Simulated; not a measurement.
# Timings for C8H13O2: PBE, MP2 and more

C8H13O2 has 23 atoms, and is taken here as neutral and with spin multiplicity 2. A run at the MP2/def2-SVP level (205 basis functions) finished in 4.2 s, on 8 threads of an Arm Neoverse V1.

Neighbour distances: C–O 1.21 to 1.46 Å, C–C 1.39 to 1.52 Å, C–H 1.09 to 1.10 Å. Single points, computed with an electronic-structure code. Settings: def2-SVP (205 functions); unrestricted. Each run used 8 threads of an Arm Neoverse V1.
- PBE: 3.3 s; energy −462.16424 hartree
- r²SCAN: 7.2 s; energy −462.48420 hartree
- HF: 3.3 s; energy −459.88259 hartree
- B3LYP: 5.7 s; energy −462.74940 hartree
- MP2 (10 frozen orbitals): 4.2 s; energy −461.30506 hartree, correlation energy −1.42247 hartree

No ratio to PBE is drawn for r²SCAN, B3LYP or MP2, because of searches for a lower state. ⟨S²⟩ of the unrestricted determinant reaches 0.99, against 0.75 for a pure spin state.

The MP2 run was launched with `dft run run.yaml --threads 8 --pin off --max-ram 17400MiB --events-out events.jsonl --progress --plain --runs-dir runs`.

Each time is the wall time of a single run on a shared host, where other jobs can slow it. The program was a development build of December 2026, and later builds may differ in speed. Unless noted, its times include a search for a lower state from other starts. Results belong to these settings; their convergence is not shown here.
